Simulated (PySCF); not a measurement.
# Timings for C6H12O3: CAM-B3LYP and PBE0

C6H12O3 (SMILES CCCOC(=O)C(C)O) has 21 atoms, and is taken here as neutral and with spin multiplicity 1. An NMR calculation at the PBE0/pcSseg-1 level (213 basis functions) needed 60 s in PySCF, on 1 thread of an Arm Neoverse N1. Every run below took under five minutes.

Neighbour distances: C–O 1.21 to 1.43 Å, C–C 1.51 to 1.52 Å, O–H 0.97 Å, C–H 1.10 to 1.11 Å. NMR calculations, run with PySCF 2.14.0 (with in-house routines). Settings: pcSseg-1 (213 functions); density fitting. Each one ran with 1 thread of an Arm Neoverse N1.
- CAM-B3LYP: 79 s; mean C shielding 118.6 ppm, mean H shielding 29.25 ppm, HOMO–LUMO gap 10.49 eV
- PBE0 (continuum solvent, water): 60 s; mean C shielding 121.6 ppm, mean H shielding 29.10 ppm, HOMO–LUMO gap 8.03 eV

No ratio is drawn from the two times, since the runs differ in settings.

Times are wall-clock times, each measured once on a shared host, where other jobs can slow it. The results hold for the settings shown, and need not be converged.
